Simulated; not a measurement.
# C3H8BF: results and run times by method

C3H8BF has 13 atoms, and is taken here as neutral and with spin multiplicity 1. A run at the CCSD(T)/def2-TZVPP level (267 basis functions) needed 70 s, on 8 threads of an Intel Xeon Platinum 8488C (Sapphire Rapids).

Neighbour distances include: B–F 1.35 Å, C–C 1.52 Å, B–C 1.44 to 1.77 Å, C–H 1.09 to 1.10 Å. The geometry comes from a search for a transition state. Single points, computed with an electronic-structure code. Hardware for each run: 8 threads of an Intel Xeon Platinum 8488C (Sapphire Rapids).

| Method | Basis | Energy (hartree) | Correlation energy (hartree) | HOMO–LUMO gap (eV) | Wall time | Notes |
| --- | --- | --- | --- | --- | --- | --- |
| LDA | def2-TZVPP (267 functions) | −241.83612 | – | – | 0.96 s |  |
| PBE-D4 | def2-TZVPP (267 functions) | −243.58810 | – | – | 1.3 s |  |
| B97M-V | def2-TZVPP (267 functions) | −243.86541 | – | – | 3.5 s |  |
| r²SCAN-D4 | def2-TZVPP (267 functions) | −243.75476 | – | – | 2.0 s |  |
| HF | STO-3G (33 functions) | −239.13816 | – | – | 0.15 s |  |
| B3LYP-D4 | def2-TZVPP (267 functions) | −243.91078 | – | – | 1.4 s |  |
| PBE0-D4 | def2-TZVPP (267 functions) | −243.61020 | – | 6.29 | 1.9 s |  |
| ωB97M-V | def2-TZVPP (267 functions) | −243.76878 | – | – | 4.1 s |  |
| B2PLYP | def2-TZVPP (267 functions) | −243.68563 | – | – | 3.4 s | 5 frozen orbitals |
| MP2 | def2-QZVPP (525 functions) | −243.39554 | −0.97063 | – | 17 s | 5 frozen orbitals |
| RPA@PBE | def2-TZVPP (267 functions) | −243.84236 | −1.47941 | – | 3.2 s | 5 frozen orbitals |
| CCSD(T) | def2-TZVPP (267 functions) | −243.39668 | −0.98318 | – | 70 s | 5 frozen orbitals |

On like hardware and at like settings, B2PLYP/def2-TZVPP took about 2.6 times as long as PBE-D4/def2-TZVPP, RPA@PBE/def2-TZVPP about 2.5 times and CCSD(T)/def2-TZVPP about 53 times. No ratio to PBE-D4/def2-TZVPP is drawn for MP2/def2-QZVPP, since the runs differ in settings.

The CCSD(T)/def2-TZVPP run was launched with `dft run in.yaml --threads 8 --pin off --events-out ev --progress --plain --max-ram 19148MiB`.

Times are wall-clock times, each measured once on a shared host, where other jobs can slow it. The times of the program are those of a development build of December 2026. Unless noted, its times include a search for a lower state from other starts. The results hold for the settings shown, and need not be converged.
